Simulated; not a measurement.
# What PBE and CCSD(T) cost for LiSiNH4

LiSiNH4 has 7 atoms, and is taken here as neutral and with spin multiplicity 1. A run at the CCSD(T)/def2-TZVPP level (148 basis functions) took 13 s, on 2 threads of an Intel Xeon Platinum 8259CL (Cascade Lake). Every run below took under a minute.

Neighbour distances include: Si–N 1.68 Å, Li–Si 2.50 Å, Li–N 1.76 Å, Si–H 1.50 to 1.54 Å. Single points, computed with an electronic-structure code. Settings: def2-TZVPP (148 functions). Each run used 2 threads of an Intel Xeon Platinum 8259CL (Cascade Lake).
- PBE-D4: 2.3 s; energy −353.99054 hartree
- r²SCAN-D4: 3.8 s; energy −354.17225 hartree
- B3LYP-D4: 2.4 s; energy −354.27784 hartree
- PBE0-D4: 2.5 s; energy −354.02783 hartree, HOMO–LUMO gap 4.95 eV
- ωB97M-V: 7.5 s; energy −354.17663 hartree
- CCSD(T) (6 frozen orbitals): 13 s; energy −353.66379 hartree, correlation energy −0.43961 hartree

With matching settings and hardware, r²SCAN-D4 took about 1.7 times as long as PBE-D4, ωB97M-V about 3.3 times and CCSD(T) about 5.8 times.

The CCSD(T) run was launched with `dft run in.yaml --threads 2 --pin off --events-out ev --progress --plain --max-ram 4352MiB`.

Times are wall-clock times, each measured once on a shared host, where other jobs can slow it. The times of the program are those of a development build of December 2026. Unless noted, its times include a search for a lower state from other starts. The results hold for the settings shown, and need not be converged.
